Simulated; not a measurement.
# How long does r²SCAN take for C2H3GeNa?

C2H3GeNa has 7 atoms, and is taken here as neutral and with spin multiplicity 1. A run at the r²SCAN-D4/def2-SVP level (90 basis functions) finished in 2.4 s, on 2 threads of an Arm Neoverse V1. Every run below took under ten seconds.

Neighbour distances include: Na–Ge 2.86 Å, Ge–C 2.24 Å, Na–C 2.26 Å, C–C 1.24 Å. Single points, run with an electronic-structure code. Each one ran with 2 threads of an Arm Neoverse V1.

| Method | Basis | Energy (hartree) | Wall time | Notes |
| --- | --- | --- | --- | --- |
| r²SCAN-D4 | def2-SVP (90 functions) | −2316.74860 | 2.4 s | no search from other starts |
| HF | STO-3G (40 functions) | −2287.99250 | 0.18 s |  |

No ratio is drawn from the two times, since the runs differ in settings.

The r²SCAN-D4/def2-SVP run was launched with `dft run input.yaml --threads 2 --pin off --max-ram 4350MiB --events-out events.jsonl --progress --plain --runs-dir runs`.

Each time is the wall time of a single run on a host shared with other jobs, which makes it rough. The program was a development build of December 2026, and later builds may differ in speed. Unless noted, its times include a search for a lower state from other starts. Results belong to these settings; their convergence is not shown here.
